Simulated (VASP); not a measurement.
# HfC (Fm-3m) in VASP: further runs, part 2 of 2

VASP 6.6.1.

### Step 3. Phonons, PBEsol

INCAR

```
SYSTEM = HfC
PREC     = Accurate       ! precision mode
ENCUT    = 520            ! plane-wave cutoff, eV
EDIFF    = 1E-8           ! SCF threshold, eV
ISMEAR   = -1             ! smearing method
SIGMA    = 0.05           ! smearing width, eV
LREAL    = .False.        ! projectors in reciprocal space
LASPH    = .True.         ! aspherical terms in the spheres
NELM     = 80             ! most SCF steps
ALGO     = Normal         ! electronic algorithm
ISIF     = 2              ! what is computed and relaxed
LWAVE    = .False.        ! write WAVECAR
LCHARG   = .False.        ! write CHGCAR
GGA      = PS             ! functional
NBANDS   = 14             ! bands
IBRION   = 8              ! ionic algorithm
NSW      = 1              ! ionic steps
```

KPOINTS

```
Automatic mesh
0
Gamma
  8 8 8
  0 0 0
```

POSCAR

```
HfC
1.0
    0.0000000000      2.3250000000      2.3250000000
    2.3250000000      0.0000000000      2.3250000000
    2.3250000000      2.3250000000      0.0000000000
Hf C
1 1
Direct
    0.5000000000      0.5000000000      0.5000000000
    0.0000000000      0.0000000000      0.0000000000
```

Potentials or basis: VASP PAW PBE potentials, release 64 (Hf_pv, C).

Run with:

```console
$ cat potpaw_PBE.64/Hf_pv/POTCAR potpaw_PBE.64/C/POTCAR > POTCAR
$ mpirun -np 1 vasp_std > vasp.out
```

OUTCAR:

```text
SYSTEM = HfC
   PREC = Accurate
   ENCUT = 520
   EDIFF = 1E-8
   ISMEAR = -1
   LREAL = .False.
   LASPH = .True.
   NELM = 80
   ISIF = 2
   GGA = PS
   IBRION = 8
   NSW = 1

 ion  position               nearest neighbor table
   1  0.500  0.500  0.500-   2 2.33   2 2.33   2 2.33   2 2.33   2 2.33   2 2.33
   2  0.000  0.000  0.000-   1 2.33   1 2.33   1 2.33   1 2.33   1 2.33   1 2.33

  LATTYP: Found a face centered cubic cell.
 ALAT       =     4.6500000000

  Lattice vectors:

 A1 = (   0.0000000000,   2.3250000000,   2.3250000000)
 A2 = (   2.3250000000,   0.0000000000,   2.3250000000)
 A3 = (   2.3250000000,   2.3250000000,   0.0000000000)

Analysis of symmetry for initial positions (statically):
=====================================================================
 Subroutine PRICEL returns:
 Original cell was already a primitive cell.

 Routine SETGRP: Setting up the symmetry group for a
 face centered cubic supercell.

 Subroutine GETGRP returns: Found 48 space group operations
 (whereof 48 operations were pure point group operations)
 out of a pool of 48 trial point group operations.

The static configuration has the point symmetry O_h .

Analysis of symmetry for dynamics (positions and initial velocities):
=====================================================================
 Subroutine PRICEL returns:
 Original cell was already a primitive cell.

 Routine SETGRP: Setting up the symmetry group for a
 face centered cubic supercell.

 Subroutine GETGRP returns: Found 48 space group operations
 (whereof 48 operations were pure point group operations)
 out of a pool of 48 trial point group operations.
[... 592 lines left out ...]
    total drift:                                0.000000     -0.000000      0.000000

  FREE ENERGIE OF THE ION-ELECTRON SYSTEM (eV)
  ---------------------------------------------------
  free  energy   TOTEN  =       -22.1767242658 eV

  energy  without entropy=      -22.1741195390  energy(sigma->0) =      -22.17542190

[... ionic steps 2 to 3 ...]

--------------------------------------- Ionic step        4  -------------------------------------------

------------------------ aborting loop because EDIFF is reached ----------------------------------------

[... ionic steps 5 to 6 ...]

--------------------------------------- Ionic step        7  -------------------------------------------

 Free energy of the ion-electron system (eV)
  ---------------------------------------------------
  ---------------------------------------------------
  free energy    TOTEN  =        -0.11921289 eV

  energy without entropy =       -0.11921289

------------------------ aborting loop because EDIFF is reached ----------------------------------------

 INTERNAL STRAIN TENSOR  FOR ION    2  DIRECTION 1   (eV/Angst):
 -----------------------------------------------------------------------------
    -0.03102 -0.00000  0.00000
     0.00000  0.00853 -0.00000
     0.00000 -0.00000  0.00853

 INTERNAL STRAIN TENSOR FOR ION    2 for displacements in x,y,z  (eV/Angst):
          X           Y           Z          XY          YZ          ZX
  --------------------------------------------------------------------------------
  x     0.00000     0.00000     0.00000     0.00000     0.00000     0.00000
  y     0.00000     0.00000     0.00000     0.00000     0.00000     0.00000
  z     0.00000     0.00000     0.00000     0.00000     0.00000     0.00000

 SECOND DERIVATIVES (NOT SYMMETRIZED)
 ------------------------------------
               1X          1Y          1Z          2X          2Y          2Z
  1X    -8.367986    0.000000    0.000000    8.367986    0.000000    0.000000
  1Y     0.000000   -8.367986    0.000000    0.000000    8.367986    0.000000
  1Z     0.000000    0.000000   -8.367986    0.000000    0.000000    8.367986
  2X     8.366398    0.000000    0.000000   -8.366398    0.000000    0.000000
  2Y     0.000000    8.366398    0.000000    0.000000   -8.366398    0.000000
  2Z     0.000000    0.000000    8.366398    0.000000    0.000000   -8.366398

 Eigenvectors and eigenvalues of the dynamical matrix
 ----------------------------------------------------

   1 f  =   13.479528 THz    84.694375 2PiTHz  449.628670 cm-1    55.746825 meV
             X         Y         Z           dx          dy          dz
      2.325000  2.325000  2.325000    -0.090855   -0.234107    0.000000
      0.000000  0.000000  0.000000     0.350206    0.902383    0.000000
[... 21 lines left out ...]
   6 f/i=    0.000311 THz     0.001953 2PiTHz    0.010369 cm-1     0.001286 meV
             X         Y         Z           dx          dy          dz
      2.325000  2.325000  2.325000     0.091017   -0.928354    0.258483
      0.000000  0.000000  0.000000     0.023613   -0.240845    0.067059

--------------------------------------------------------------------------------------------------------

 ELASTIC MODULI CONTR FROM IONIC RELAXATION (kBar)
 Direction    XX          YY          ZZ          XY          YZ          ZX
 --------------------------------------------------------------------------------
 XX           0.0000      0.0000      0.0000      0.0000      0.0000      0.0000
 YY           0.0000      0.0000      0.0000      0.0000      0.0000      0.0000
 ZZ           0.0000      0.0000      0.0000      0.0000      0.0000      0.0000
 XY           0.0000      0.0000      0.0000      0.0000      0.0000      0.0000
 YZ           0.0000      0.0000      0.0000      0.0000      0.0000      0.0000
 ZX           0.0000      0.0000      0.0000      0.0000      0.0000      0.0000
 --------------------------------------------------------------------------------
```

OSZICAR:

```text
N       E                     dE             d eps       ncg     rms          rms(c)
DAV:   1     0.191602343176E+02    0.19160E+02   -0.76241E+03   820   0.967E+02
DAV:   2    -0.236783579286E+02   -0.42839E+02   -0.40072E+02  1024   0.197E+02
[... 41 lines left out ...]
RMM:   5    -0.119224143792E+00    0.11136E-04   -0.88985E-06  2730   0.210E-02    0.996E-03
RMM:   6    -0.119223435833E+00    0.70796E-06   -0.30562E-07  2872   0.379E-03    0.251E-03
RMM:   7    -0.119211658696E+00    0.11777E-04   -0.68737E-08  2724   0.179E-03    0.181E-03
RMM:   8    -0.119213654057E+00   -0.19954E-05   -0.75417E-10  2913   0.525E-04    0.182E-04
RMM:   9    -0.119212885199E+00    0.76886E-06    0.26484E-08  2844   0.116E-04    0.101E-04
RMM:  10    -0.119212886960E+00   -0.17607E-08   -0.10794E-08  3061   0.268E-05    0.325E-05
 Linear response finished
```

It took 73 s on 1 thread of AMD EPYC 7R43 (Zen 3), shared host; peak memory 0.16 GiB.

Results:

```
Highest phonon frequency at Γ, LO-TO splitting left out : 450 cm⁻¹
```

Phonon frequencies in cm⁻¹ (negative: imaginary):
```
              q point        frequencies
(0.000, 0.000, 0.000)  0 0 0 450 450 450
```

Caveat: the atoms weren't relaxed first, which shifts response properties; the PAW data sets were made with another functional, which shifts forces and pressure a little.

### Step 4. Elastic constants, LDA

INCAR

```
SYSTEM = HfC
ALGO = Normal
EDIFF = 1E-8
ENCUT = 600
IBRION = 6
ISIF = 3
ISMEAR = -1
LASPH = .True.
LCHARG = .True.
LREAL = .False.
LWAVE = .False.
NELM = 60
NFREE = 2
NSW = 1
POTIM = 0.015
PREC = Accurate
SIGMA = 0.05
```

KPOINTS

```
k-points
0
Gamma
  7 7 7
  0 0 0
```

POSCAR is that of step 3.

Potentials or basis: VASP PAW LDA potentials, release 64 (Hf_pv, C).

Run with:

```console
$ cat potpaw_LDA.64/Hf_pv/POTCAR potpaw_LDA.64/C/POTCAR > POTCAR
$ mpirun -np 1 vasp_std > vasp.out
```

OUTCAR:

```text
SYSTEM = HfC
   EDIFF = 1E-8
   ENCUT = 600
   IBRION = 6
   ISIF = 3
   ISMEAR = -1
   LASPH = .True.
   LREAL = .False.
   NELM = 60
   NFREE = 2
   NSW = 1
   POTIM = 0.015
   PREC = Accurate

 ion  position               nearest neighbor table
[... 783 lines left out ...]
   1 f  =   12.612983 THz    79.249710 2PiTHz  420.723827 cm-1    52.163083 meV
             X         Y         Z           dx          dy          dz
      2.325000  2.325000  2.325000     0.000000    0.251117    0.000000
      0.000000  0.000000  0.000000     0.000000   -0.967957    0.000000
[... 21 lines left out ...]
   6 f/i=    0.000269 THz     0.001688 2PiTHz    0.008962 cm-1     0.001111 meV
             X         Y         Z           dx          dy          dz
      2.325000  2.325000  2.325000     0.000000   -0.967957    0.000000
      0.000000  0.000000  0.000000     0.000000   -0.251117    0.000000

--------------------------------------------------------------------------------------------------------

 ELASTIC MODULI CONTR FROM IONIC RELAXATION (kBar)
 Direction    XX          YY          ZZ          XY          YZ          ZX
 --------------------------------------------------------------------------------
 XX           0.0000      0.0000      0.0000      0.0000      0.0000      0.0000
 YY           0.0000      0.0000      0.0000      0.0000      0.0000      0.0000
 ZZ           0.0000      0.0000      0.0000      0.0000      0.0000      0.0000
 XY           0.0000      0.0000      0.0000      0.0000      0.0000      0.0000
 YZ           0.0000      0.0000      0.0000      0.0000      0.0000      0.0000
 ZX           0.0000      0.0000      0.0000      0.0000      0.0000      0.0000
 --------------------------------------------------------------------------------

 TOTAL ELASTIC MODULI (kBar)
 Direction    XX          YY          ZZ          XY          YZ          ZX
 --------------------------------------------------------------------------------
 XX        4520.6159   1198.5467   1198.5467      0.0000      0.0000     -0.0000
 YY        1198.5467   4520.6159   1198.5467      0.0000      0.0000     -0.0000
 ZZ        1198.5467   1198.5467   4520.6159      0.0000      0.0000     -0.0000
 XY           0.0000      0.0000      0.0000   1577.5365      0.0000      0.0000
 YZ           0.0000      0.0000      0.0000      0.0000   1577.5365      0.0000
 ZX          -0.0000     -0.0000     -0.0000      0.0000      0.0000   1577.5365
 --------------------------------------------------------------------------------
```

stdout:

```text
POSCAR found type information on POSCAR HfC
 POSCAR found :  2 types and       2 ions
 scaLAPACK will be used
 LDA part: xc-table for (Slater(with rela. corr.)+CA(PZ))
 , standard interpolation
 POSCAR, INCAR and KPOINTS ok, starting setup
 FFT: planning ... GRIDC
 FFT: planning ... GRID_SOFT
 FFT: planning ... GRID
 WAVECAR not read
 entering main loop
 Found     2 degrees of freedom:
 Adding 6 more for cell shape distortion
 Finite differences POTIM= 0.01500 DOF=   8
 bond charge predicted
 Finite differences progress:
 bond charge predicted
 Finite differences progress:
 bond charge predicted
 Finite differences progress:
 bond charge predicted
 Finite differences progress:
 bond charge predicted
 Finite differences progress:
 bond charge predicted
 Finite differences progress:
 bond charge predicted
 Finite differences progress:
 bond charge predicted
 Finite differences progress:
 bond charge predicted
 Finite differences progress:
 bond charge predicted
 Finite differences progress:
 bond charge predicted
 Finite differences progress:
 bond charge predicted
 Finite differences progress:
 bond charge predicted
 Finite differences progress:
 bond charge predicted
 Finite differences progress:
 bond charge predicted
 Finite differences progress:
 bond charge predicted
 Finite differences progress:
```

Wall time 4.7 min (1 thread of AMD EPYC 7R13 (Zen 3), shared host); peak memory 0.17 GiB.

What came out:

```
Elastic constants C11, C12, C44                         : 440, 108, 158 GPa
Voigt bulk modulus                                      : 219 GPa
Highest phonon frequency at Γ, LO-TO splitting left out : 421 cm⁻¹
```

Phonon frequencies in cm⁻¹ (negative: imaginary):
| q point | frequencies |
| --- | --- |
| (0.000, 0.000, 0.000) | 0 0 0 421 421 421 |

Elastic tensor in Voigt notation (GPa, in the Cartesian axes of the cell as first typed):
```
440 108 108   0   0   0
108 440 108   0   0   0
108 108 440   0   0   0
  0   0   0 158   0   0
  0   0   0   0 158   0
  0   0   0   0   0 158
```

Clamped-ion elastic tensor (GPa):
```
440 108 108   0   0   0
108 440 108   0   0   0
108 108 440   0   0   0
  0   0   0 158   0   0
  0   0   0   0 158   0
  0   0   0   0   0 158
```

On the elastic constants: the cell is under a tension of 11.6 GPa (a pressure of −11.6 GPa), the mean of the first three numbers on the first "in kB" line of OUTCAR. By convention, VASP's IBRION = 6 tables give the curvature of the energy in logarithmic strain, while the moduli and stability follow from the slopes of stress against strain. In a stressed cell the two differ by the pressure in the nine constants of the upper-left block (C11, C12, …, C33). So 11.6 GPa was taken from those nine, and the others, such as C44, are unchanged. That makes C11 440 GPa in place of 452, and the Voigt bulk modulus 219 GPa in place of 231. The table in the OUTCAR excerpt is as VASP printed it.

Caveat: the cell is under stress, which shifts elastic constants.
